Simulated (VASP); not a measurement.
# What PBE and r²SCAN cost for PmAs3

The system is a crystal of composition PmAs3. A run at the r²SCAN level (4 atoms, 8×8×8 k mesh) finished in 17 min in VASP, with 1 MPI rank on an AMD EPYC (Zen 5).

Cell: 4 atoms, space group Pm-3m, edges of 4.406 Å, angles of 90°, 21.38 Å³ per atom. Single points with populations, computed with VASP 6.6.1. Settings: spin-polarised.

| Method | Basis | k mesh | Gap (eV) | Pressure (GPa) | Net moment (μB) | Wall time | Hardware | Notes |
| --- | --- | --- | --- | --- | --- | --- | --- | --- |
| PBE | PAW (As, Pm), 520 eV | 6×6×6 | none | −0.9 | 4.43 | 79 s | 1 MPI rank, Intel Xeon 6975P-C (Granite Rapids) |  |
| r²SCAN | PAW (As, Pm), 800 eV | 8×8×8 | none | −1.1 | 4.22 | 17 min | 1 MPI rank, AMD EPYC (Zen 5) | also fields on a grid |

No ratio is drawn from the two times, since the runs differ in hardware and settings. The time of r²SCAN includes a first step with PBE, which took 4.3 min.

Each step of the r²SCAN run was launched with `mpirun -np 1 vasp_std > vasp.out`.

Each time is the wall time of a single run on a shared host, where other jobs can slow it. Some runs may not have reached the lowest state. The results hold for the settings shown, and need not be converged.
